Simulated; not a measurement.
How long does RPA@PBE take for CAl?

CAl has 2 atoms, and is taken here with a charge of +1 and with spin multiplicity 1. A run at the RPA@PBE/cc-pVTZ level (64 basis functions) finished in 12 s, on 1 thread of an Arm Neoverse V2.

Neighbour distances: Al–C 1.96 Å. Single points, computed with an electronic-structure code. Settings: cc-pVTZ (64 functions); unrestricted. Each one ran with 1 thread of an Arm Neoverse V2.

Method   Energy (hartree)  Correlation energy (hartree)  Wall time  Notes
LDA      −278.58362        –                             3.8 s
PBE      −279.82972        –                             7.0 s
r²SCAN   −279.96366        –                             22 s       also forces
HF       −279.34293        –                             3.0 s
B3LYP    −280.03538        –                             6.0 s
r²SCAN0  −279.95372        –                             17 s
ωB97M-V  −279.97833        –                             19 s       also forces
B2PLYP   −279.85967        –                             15 s       6 frozen orbitals
RPA@PBE  −279.59614        −0.30244                      12 s       6 frozen orbitals

No ratio to PBE is drawn for the higher levels, because of different settings or searches for a lower state. ⟨S²⟩ of the unrestricted determinant reaches 1.68, against 0.00 for a pure spin state.

The RPA@PBE run was launched with:
    dft run in.yaml --threads 1 --pin off --events-out ev --progress --plain --max-ram 2393MiB

Each time is the wall time of a single run on a host shared with other jobs, which makes it rough. The times of the program are those of a development build of December 2026. Unless noted, its times include a search for a lower state from other starts. Results belong to these settings; their convergence is not shown here.
